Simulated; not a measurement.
# The cost of calculations on C5H8GeO

C5H8GeO (SMILES C#CC1CO[CH]1[GeH3]) has 15 atoms, and is taken here as neutral and with spin multiplicity 1. A run at the CCSD(T)/def2-SVP level (156 basis functions) finished in 2.8 min, on 2 threads of an AMD EPYC (Zen 3). Every run below took under five minutes.

Neighbour distances include: Ge–C 1.98 Å, C–O 1.42 to 1.43 Å, C–C 1.21 to 1.55 Å, Ge–H 1.54 Å. Single points, run with an electronic-structure code. Each one ran with 2 threads of an AMD EPYC (Zen 3).

| Method | Basis | Energy (hartree) | Correlation energy (hartree) | Wall time | Notes |
| --- | --- | --- | --- | --- | --- |
| MP2 | def2-TZVPP (346 functions) | −2345.49517 | −1.29545 | 48 s | 15 frozen orbitals |
| CCSD(T) | def2-SVP (156 functions) | −2344.79641 | −1.16553 | 2.8 min | 15 frozen orbitals |

No ratio is drawn from the two times, since the runs differ in settings.

Another geometry was used too. Neighbour distances include: Ge–C 1.98 Å, C–O 1.42 to 1.44 Å, C–C 1.20 to 1.54 Å, Ge–H 1.49 to 1.50 Å. Single point, computed with an electronic-structure code. Settings: def2-SVP (156 functions); no search from other starts. r²SCAN-D4 took 6.9 s on 2 threads of an AMD EPYC (Zen 3). Result: energy −2346.81143 hartree, HOMO–LUMO gap 5.79 eV.

The CCSD(T)/def2-SVP run was launched with `dft run input.yaml --threads 2 --pin off --max-ram 5220MiB --events-out events.jsonl --progress --plain --runs-dir runs`.

Times are wall-clock times, each measured once on a shared host, where other jobs can slow it. The times of the program are those of a development build of December 2026. Unless noted, its times include a search for a lower state from other starts. Results belong to these settings; their convergence is not shown here.
